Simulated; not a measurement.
C3H5AlClF3: results and run times by method

C3H5AlClF3 (SMILES [CH3][Al]([Cl])[CH2]C(F)(F)F) has 13 atoms, and is taken here as neutral and with spin multiplicity 1. A run at the CCSD(T)/def2-SVP level (145 basis functions) needed 2.8 min, on 2 threads of an AMD EPYC (Zen 3).

Neighbour distances include: Al–Cl 2.11 Å, Al–C 1.93 to 1.97 Å, C–F 1.34 to 1.35 Å, C–C 1.49 Å. Single points, computed with an electronic-structure code. Each one ran with 2 threads of an AMD EPYC (Zen 3).

Method   Basis                       Energy (hartree)  Correlation energy (hartree)  Wall time  Notes
MP2      def2-TZVPP (340 functions)  −1118.07157       −1.50831                      48 s       16 frozen orbitals
CCSD(T)  def2-SVP (145 functions)    −1117.05205       −1.23405                      2.8 min    16 frozen orbitals

No ratio is drawn from the two times, since the runs differ in settings.

Another geometry was used too. Neighbour distances include: Al–Cl 2.03 Å, Al–C 1.98 to 2.04 Å, C–F 1.35 Å, C–C 1.49 Å. Single point, computed with an electronic-structure code. Settings: def2-SVP (145 functions); no search from other starts. r²SCAN-D4 took 7.8 s on 2 threads of an AMD EPYC (Zen 3). Result: energy −1118.80791 hartree, HOMO–LUMO gap 5.89 eV.

The CCSD(T)/def2-SVP run was launched with:
    dft run input.yaml --threads 2 --pin off --max-ram 5220MiB --events-out events.jsonl --progress --plain --runs-dir runs

Each time is the wall time of a single run on a host shared with other jobs, which makes it rough. The program was a development build of December 2026, and later builds may differ in speed. Unless noted, its times include a search for a lower state from other starts. Results belong to these settings; their convergence is not shown here.
